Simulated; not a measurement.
# What PBE and PBE0 cost for C7H3NNbO5

C7H3NNbO5 has 17 atoms, and is taken here as neutral and with spin multiplicity 2. A run at the PBE0-D4/def2-SVP level (228 basis functions) finished in 37 s, on 4 threads of an Arm Neoverse V1.

Neighbour distances include: Nb–N 2.19 Å, Nb–C 2.08 to 2.12 Å, C–O 1.18 Å, C–N 1.18 Å. Single points, computed with an electronic-structure code. Settings: def2-SVP (228 functions); unrestricted; no search from other starts; core potential. Each one ran with 4 threads of an Arm Neoverse V1.

| Method | Energy (hartree) | Wall time | Notes |
| --- | --- | --- | --- |
| PBE-D4 | −755.24520 | 16 s | started from an earlier run |
| r²SCAN-D4 | −755.61564 | 61 s | started from an earlier run |
| PBE0-D4 | −755.15331 | 37 s |  |

No ratio to PBE-D4 is drawn for r²SCAN-D4 or PBE0-D4, because of different settings or a start from an earlier run.

The PBE0-D4 run was launched with `dft run in.yaml --threads 4 --pin off --events-out ev --progress --plain --max-ram 6963MiB`.

Times are wall-clock times, each measured once on a host shared with other jobs, which makes it rough. The program was a development build of December 2026, and later builds may differ in speed. Results belong to these settings; their convergence is not shown here.
